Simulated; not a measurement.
# C2H3ClFI at 2 levels of theory: results, times and hardware

C2H3ClFI has 8 atoms, and is taken here with a charge of +1 and with spin multiplicity 2. A run at the BHLYP-D3(BJ)-ATM/ANO-RCC-VTZP level (234 basis functions) finished in 64 s, on 4 threads of an Arm Neoverse V2. Every run below took under five minutes.

Neighbour distances include: C–I 2.14 Å, C–Cl 1.79 Å, C–F 1.35 Å, C–C 1.50 Å. Single points, computed with an electronic-structure code. Settings: ANO-RCC-VTZP (234 functions); unrestricted. Each one ran with 4 threads of an Arm Neoverse V2.
- BHLYP-D3(BJ)-ATM: 64 s; energy −7754.87727 hartree
- ωB97X-V (scalar-relativistic; also forces): 1.8 min; energy −7754.55845 hartree

No cost ratio is given, since the runs differ in settings.

The BHLYP-D3(BJ)-ATM run was launched with `dft run in.yaml --threads 4 --pin off --events-out ev --progress --plain --max-ram 10444MiB`.

Times are wall-clock times, each measured once on a host shared with other jobs, which makes it rough. The program was a development build of December 2026, and later builds may differ in speed. Unless noted, its times include a search for a lower state from other starts. Results belong to these settings; their convergence is not shown here.
